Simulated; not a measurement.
# The cost of calculations on Ir

The system is a periodic cell of composition Ir. A run at the r²SCAN level (36 atoms, 2×2×2 k mesh) finished in 8.4 s, on one NVIDIA H100 GPU and 2 threads of an AMD EPYC 7R13 (Zen 3). Every run below took under a minute.

Cell: 36 atoms, space group Fm-3m, edges of 8.210, 8.210 and 10.946 Å, angles of 60°, 14.49 Å³ per atom. Single points with forces and stress, run with an electronic-structure code. Settings: a 2×2×2 k mesh; no spin polarisation. Hardware for each run: one NVIDIA H100 GPU and 2 threads of an AMD EPYC 7R13 (Zen 3).

| Method | Basis | Gap (eV) | Pressure (GPa) | Wall time |
| --- | --- | --- | --- | --- |
| PBE | PAW (an earlier set), 420 eV | none | 0.4 | 6.2 s |
| PBEsol | PAW (an earlier set), 420 eV | none | −10.8 | 12 s |
| r²SCAN | PAW (an earlier set), 500 eV | none | −6.7 | 8.4 s |

No ratio to PBE is drawn for r²SCAN, since the runs differ in settings.

Times are wall-clock times, each measured once on a host shared with other jobs, which makes it rough. Other jobs may have used the GPU too. The times of the program are those of a development build of December 2026. The 2×2×2 mesh is coarse, and a denser one would cost more. The results hold for the settings shown, and need not be converged.
